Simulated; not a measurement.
# The cost of calculations on C2H2AlGa

C2H2AlGa has 6 atoms, and is taken here as neutral and with spin multiplicity 1. A run at the r²SCAN-D4/def2-SVP level (88 basis functions) took 1.7 s, on 2 threads of an Arm Neoverse V1. Every run below took under ten seconds.

Neighbour distances: Ga–Al 2.65 Å, Al–C 1.98 Å, C–C 1.22 Å, C–H 1.06 Å. No bond of normal length joins C2HAlGa and H, which come within 2.08 Å. Single points, computed with an electronic-structure code. Hardware for each run: 2 threads of an Arm Neoverse V1.
- r²SCAN-D4 (def2-SVP, 88 functions; no search from other starts): 1.7 s; energy −2244.10877 hartree
- HF (STO-3G, 39 functions): 0.93 s; energy −2215.62756 hartree

No ratio is drawn from the two times, since the runs differ in settings.

The r²SCAN-D4/def2-SVP run was launched with `dft run input.yaml --threads 2 --pin off --max-ram 4350MiB --events-out events.jsonl --progress --plain --runs-dir runs`.

Each time is the wall time of a single run on a shared host, where other jobs can slow it. The program was a development build of December 2026, and later builds may differ in speed. Unless noted, its times include a search for a lower state from other starts. The results hold for the settings shown, and need not be converged.
